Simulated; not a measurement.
# CH7BSeSi at 2 levels of theory: results, times and hardware

CH7BSeSi (SMILES [SiH3]CB[SeH]) has 11 atoms, and is taken here as neutral and with spin multiplicity 1. A run at the r²SCAN-D4/def2-SVP level (113 basis functions) finished in 2.6 s, on 2 threads of an Arm Neoverse V1. Every run below took under ten seconds.

Neighbour distances include: B–Se 1.90 Å, Si–C 1.92 Å, B–C 1.55 Å, Se–H 1.45 Å. Single points, computed with an electronic-structure code. Hardware for each run: 2 threads of an Arm Neoverse V1.
- r²SCAN-D4 (def2-SVP, 113 functions; no search from other starts): 2.6 s; energy −2757.72356 hartree
- HF (STO-3G, 44 functions): 0.24 s; energy −2725.05457 hartree

No ratio is drawn from the two times, since the runs differ in settings.

The r²SCAN-D4/def2-SVP run was launched with `dft run input.yaml --threads 2 --pin off --max-ram 4350MiB --events-out events.jsonl --progress --plain --runs-dir runs`.

Times are wall-clock times, each measured once on a host shared with other jobs, which makes it rough. The times of the program are those of a development build of December 2026. Unless noted, its times include a search for a lower state from other starts. The results hold for the settings shown, and need not be converged.
